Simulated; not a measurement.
Rb2Pb2Br6 at 3 levels of theory: results, times and hardware

Rb2Pb2Br6 has 10 atoms, and is taken here as neutral and with spin multiplicity 1. A run at the PBE0-D4/def2-SVP level (292 basis functions) took 67 s, on 6 threads of an AMD EPYC, building on an earlier run. Every run below took under five minutes.

Neighbour distances: Rb–Pb 4.28 Å, Pb–Br 2.73 to 2.97 Å, Rb–Rb 4.53 Å, Rb–Br 3.20 to 4.18 Å. Single points, computed with an electronic-structure code. Settings: def2-SVP (292 functions); no search from other starts; core potential; started from an earlier run. Each one ran with 6 threads of an AMD EPYC.

Method     Energy (hartree)  HOMO–LUMO gap (eV)  Dipole (D)  Wall time  Notes
PBE-D4     −15875.33125      1.87                7.20        26 s       also forces
r²SCAN-D4  −15877.75574      2.20                –           39 s
PBE0-D4    −15875.80585      3.59                –           67 s

No ratio to PBE-D4 is drawn for r²SCAN-D4 or PBE0-D4, since the runs differ in settings.

The PBE0-D4 run was launched with:
    dft run in.yaml --threads 6 --pin off --events-out ev --progress --plain --max-ram 7833MiB

Each time is the wall time of a single run on a host shared with other jobs, which makes it rough. The program was a development build of December 2026, and later builds may differ in speed. The results hold for the settings shown, and need not be converged.
